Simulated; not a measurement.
# Timings for MgF: PBE, CCSD(T) and more

MgF has 2 atoms, and is taken here with a charge of +1 and with spin multiplicity 5, which need not be its ground state. A run at the CCSD(T)/def2-QZVPP level (120 basis functions) took 40 s, on 4 threads of an Arm Neoverse V1. Every run below took under a minute.

No bond of normal length joins F and Mg, which come within 2.55 Å. Single points, computed with an electronic-structure code. Settings: def2-QZVPP (120 functions); unrestricted.

| Method | Energy (hartree) | Correlation energy (hartree) | Wall time | Hardware | Notes |
| --- | --- | --- | --- | --- | --- |
| BLYP | −299.08697 | – | 28 s | 1 thread, Arm Neoverse V1 |  |
| PBE | −298.86991 | – | 30 s | 1 thread, Arm Neoverse V1 |  |
| B97M-V | −299.01189 | – | 35 s | 1 thread, Arm Neoverse V1 |  |
| r²SCAN | −299.02757 | – | 30 s | 1 thread, Arm Neoverse V1 |  |
| HF | −298.36730 | – | 8.5 s | 1 thread, Arm Neoverse V1 |  |
| B3LYP | −299.10812 | – | 16 s | 1 thread, Arm Neoverse V1 |  |
| PBE0 | −298.90190 | – | 18 s | 1 thread, Arm Neoverse V1 |  |
| ωB97M-V | −299.05201 | – | 22 s | 1 thread, Arm Neoverse V1 |  |
| B2PLYP | −298.93471 | – | 23 s | 1 thread, Arm Neoverse V1 | 6 frozen orbitals |
| CCSD(T) | −298.54971 | −0.18240 | 40 s | 4 threads, Arm Neoverse V1 | 6 frozen orbitals |

No ratio to PBE is drawn for the higher levels, because of different hardware or searches for a lower state.

The CCSD(T) run was launched with `dft run in.yaml --threads 4 --pin off --events-out ev --progress --plain --max-ram 9574MiB`.

Times are wall-clock times, each measured once on a shared host, where other jobs can slow it. The times of the program are those of a development build of December 2026. Unless noted, its times include a search for a lower state from other starts. The results hold for the settings shown, and need not be converged.
